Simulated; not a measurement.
# How long does r²SCAN take for GaBSnNH3?

GaBSnNH3 has 7 atoms, and is taken here as neutral and with spin multiplicity 1. A run at the r²SCAN-D4/def2-SVP level (101 basis functions) finished in 1.8 s, on 1 thread of an Intel Xeon 6975P-C (Granite Rapids). Every run below took under ten seconds.

Neighbour distances include: Ga–Sn 2.67 Å, Sn–N 2.06 Å, B–N 1.26 Å, Sn–H 1.86 Å. Single points, computed with an electronic-structure code. Each one ran with 1 thread of an Intel Xeon 6975P-C (Granite Rapids).
- r²SCAN-D4 (def2-SVP, 101 functions; no search from other starts; core potential): 1.8 s; energy −2220.24777 hartree, HOMO–LUMO gap 2.80 eV
- HF (STO-3G, 58 functions): 3.6 s; energy −7943.93388 hartree

No cost ratio is given, since the runs differ in settings.

The r²SCAN-D4/def2-SVP run was launched with `dft run input.yaml --threads 1 --pin off --max-ram 2610MiB --events-out events.jsonl --progress --plain --runs-dir runs`.

Times are wall-clock times, each measured once on a shared host, where other jobs can slow it. The program was a development build of December 2026, and later builds may differ in speed. Unless noted, its times include a search for a lower state from other starts. The results hold for the settings shown, and need not be converged.
